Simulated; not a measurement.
# How long does PBE0 take for C4H6N2SSe?

C4H6N2SSe (SMILES [SeH]CCc1ncsn1) has 14 atoms, and is taken here as neutral and with spin multiplicity 3, which need not be its ground state. A run at the PBE0/def2-SVPD level (236 basis functions) finished in 30 s, on 4 threads of an Arm Neoverse V2.

Neighbour distances include: C–Se 1.95 Å, N–S 1.66 Å, C–S 1.72 Å, C–N 1.30 to 1.37 Å. Single point, run with an electronic-structure code. Settings: def2-SVPD (236 functions); unrestricted. PBE0 took 30 s on 4 threads of an Arm Neoverse V2. Result: energy −3063.81168 hartree.

Another geometry was used too. Neighbour distances include: C–Se 1.97 Å, N–S 1.63 Å, C–S 1.73 Å, C–N 1.29 to 1.36 Å. Single point, computed with an electronic-structure code. Settings: def2-SVP (164 functions); unrestricted; no search from other starts. r²SCAN-D4 took 6.3 s on 4 threads of an Arm Neoverse V2. Result: energy −3064.33780 hartree.

The PBE0/def2-SVPD run was launched with `dft run input.yaml --threads 4 --pin off --max-ram 7830MiB --events-out events.jsonl --progress --plain --runs-dir runs`.

Times are wall-clock times, each measured once on a host shared with other jobs, which makes it rough. The program was a development build of December 2026, and later builds may differ in speed. Unless noted, its times include a search for a lower state from other starts. Results belong to these settings; their convergence is not shown here.
